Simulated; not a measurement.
# What PBE and PBE0 cost for C12H8I2

C12H8I2 has 22 atoms, and is taken here with a charge of +1 and with spin multiplicity 2. A run at the PBE0-D4/def2-SVP level (260 basis functions) took 33 s, on 4 threads of an Arm Neoverse V2. Every run below took under a minute.

Neighbour distances: C–I 2.12 Å, C–C 1.39 to 1.49 Å, C–H 1.09 Å. Single points, run with an electronic-structure code. Settings: def2-SVP (260 functions); unrestricted; no search from other starts; core potential. Each run used 4 threads of an Arm Neoverse V2.
- PBE-D4 (started from an earlier run): 13 s; energy −1056.29881 hartree
- PBE0-D4: 33 s; energy −1056.37291 hartree

No cost ratio is given, since the runs differ in settings.

The PBE0-D4 run was launched with `dft run in.yaml --threads 4 --pin off --events-out ev --progress --plain --max-ram 6963MiB`.

Times are wall-clock times, each measured once on a shared host, where other jobs can slow it. The times of the program are those of a development build of December 2026. Results belong to these settings; their convergence is not shown here.
